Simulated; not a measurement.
What PBE and r²SCAN cost for Sb2Te4O

The system is a crystal of composition Sb2Te4O. A run at the r²SCAN level (7 atoms, 8×8×4 k mesh) needed 68 s, on 1 thread of an Intel Xeon 6975P-C (Granite Rapids). Every run below took under five minutes.

Cell: 7 atoms, space group C2/m, edges of 5.001, 5.001 and 15.440 Å, angles of 112°, 112° and 47.9°, 37.35 Å³ per atom. Single points with forces and stress, run with an electronic-structure code. Settings: an 8×8×4 k mesh; no spin polarisation. Each run used 1 thread of an Intel Xeon 6975P-C (Granite Rapids).

Method  Basis        Gap (eV)  Pressure (GPa)  Largest force (eV/Å)  Wall time  Notes
PBE     PAW, 420 eV  none      0.0             0.006                 2.8 min    also bands on a path, DOS, Bader charges, populations and fields on a grid
r²SCAN  PAW, 500 eV  none      −1.1            0.463                 68 s

No ratio is drawn from the two times, since the runs differ in settings.

The r²SCAN run was launched with:
    dft run input.yaml --threads 1 --pin off --max-ram 2560MiB --backend cpu --events-out ev --progress --plain --runs-dir out

Times are wall-clock times, each measured once on a shared host, where other jobs can slow it. The program was a development build of December 2026, and later builds may differ in speed. The results hold for the settings shown, and need not be converged.
